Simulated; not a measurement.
# CH2BrN at 8 levels of theory: results, times and hardware

CH2BrN has 5 atoms, and is taken here with a charge of +1 and with spin multiplicity 2. A run at the CCSD(T)/def2-TZVPP level (138 basis functions) finished in 1.9 min, on 2 threads of an Arm Neoverse V2. Every run below took under five minutes.

Neighbour distances: C–Br 1.90 Å, C–N 1.24 Å, N–H 1.02 Å, C–H 1.09 Å. Single points, run with an electronic-structure code. Settings: unrestricted. Hardware for each run: 2 threads of an Arm Neoverse V2.

| Method | Basis | Energy (hartree) | Correlation energy (hartree) | Wall time | Notes |
| --- | --- | --- | --- | --- | --- |
| PBE-D4 | def2-TZVPP (138 functions) | −2667.35139 | – | 13 s |  |
| r²SCAN-D4 | def2-TZVPP (138 functions) | −2667.77294 | – | 20 s |  |
| B3LYP-D4 | def2-TZVPP (138 functions) | −2667.87263 | – | 9.0 s |  |
| PBE0-D4 | def2-TZVPP (138 functions) | −2667.43037 | – | 20 s |  |
| ωB97M-V | def2-TZVPP (138 functions) | −2667.65445 | – | 38 s |  |
| B2PLYP | def2-TZVPP (138 functions) | −2667.37495 | – | 24 s | 11 frozen orbitals |
| MP2 | def2-QZVPP (263 functions) | −2666.52393 | −0.91883 | 76 s | 11 frozen orbitals |
| CCSD(T) | def2-TZVPP (138 functions) | −2666.18832 | −0.63692 | 1.9 min | 11 frozen orbitals |

No ratio to PBE-D4/def2-TZVPP is drawn for the higher levels, because of different settings or searches for a lower state.

The CCSD(T)/def2-TZVPP run was launched with `dft run in.yaml --threads 2 --pin off --events-out ev --progress --plain --max-ram 4352MiB`.

Times are wall-clock times, each measured once on a shared host, where other jobs can slow it. The times of the program are those of a development build of December 2026. Unless noted, its times include a search for a lower state from other starts. The results hold for the settings shown, and need not be converged.
